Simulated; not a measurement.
# What r²SCAN and CCSD(T) cost for CHBF

CHBF (SMILES [C]=[BH-]F) has 4 atoms, and is taken here with a charge of −1 and with spin multiplicity 3, which need not be its ground state. A run at the CCSD(T)/def2-TZVPPD level (131 basis functions) finished in 15 s, on 2 threads of an Arm Neoverse V1. Every run below took under a minute.

Neighbour distances: B–F 1.39 Å, B–C 1.52 Å, B–H 1.23 Å. Single points, run with an electronic-structure code. Settings: unrestricted. Hardware for each run: 2 threads of an Arm Neoverse V1.
- PBE0 (def2-TZVPD, 123 functions; also forces): 2.3 s; energy −163.19521 hartree
- CCSD(T) (def2-TZVPPD, 131 functions; 3 frozen orbitals): 15 s; energy −163.07281 hartree, correlation energy −0.50656 hartree

No ratio is drawn from the two times, since the runs differ in settings. The highest filled level lies above zero in at least one run, where the extra charge is then held only by the finite basis.

Another geometry was used too. Neighbour distances: B–F 1.45 Å, B–C 1.51 Å, B–H 1.24 Å. Single point, run with an electronic-structure code. Settings: def2-SVPD (71 functions); unrestricted; no search from other starts. r²SCAN-D4 took 1.5 s on 2 threads of an Arm Neoverse V1. Result: energy −163.10585 hartree.

The CCSD(T)/def2-TZVPPD run was launched with `dft run input.yaml --threads 2 --pin off --max-ram 4350MiB --events-out events.jsonl --progress --plain --runs-dir runs`.

Each time is the wall time of a single run on a shared host, where other jobs can slow it. The times of the program are those of a development build of December 2026. Unless noted, its times include a search for a lower state from other starts. Results belong to these settings; their convergence is not shown here.
